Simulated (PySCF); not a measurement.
# Timings for B3BiH12: BP86, CAM-B3LYP and more

B3BiH12 has 16 atoms, and is taken here as neutral and with spin multiplicity 1. A run at the CAM-B3LYP level (128 basis functions) needed 13 s in PySCF, on 2 threads of an Arm Neoverse V1, building on an earlier run.

Neighbour distances: B–Bi 2.50 Å, Bi–H 2.08 Å, B–H 1.22 to 1.30 Å. Single points with forces, run with PySCF 2.14.0. Settings: Bi def2-SVP with ECP60, B def2-SVP, H def2-SVP (128 functions); density fitting; started from an earlier run. Hardware for each run: 2 threads of an Arm Neoverse V1.
- BP86: 10 s; energy −296.36892 hartree, HOMO–LUMO gap 4.45 eV, dipole 1.68 D
- TPSS: 18 s; energy −296.21542 hartree, HOMO–LUMO gap 4.74 eV, dipole 1.90 D
- CAM-B3LYP: 13 s; energy −296.09322 hartree, HOMO–LUMO gap 8.42 eV, dipole 2.01 D
- ωB97X: 12 s; energy −296.21659 hartree, HOMO–LUMO gap 10.27 eV, dipole 2.06 D

No ratio to BP86 is drawn for TPSS, CAM-B3LYP or ωB97X, because of a start from an earlier run.

The CAM-B3LYP run was launched with `OMP_NUM_THREADS=2 python run.py`.

Each time is the wall time of a single run on a shared host, where other jobs can slow it. Results belong to these settings; their convergence is not shown here.
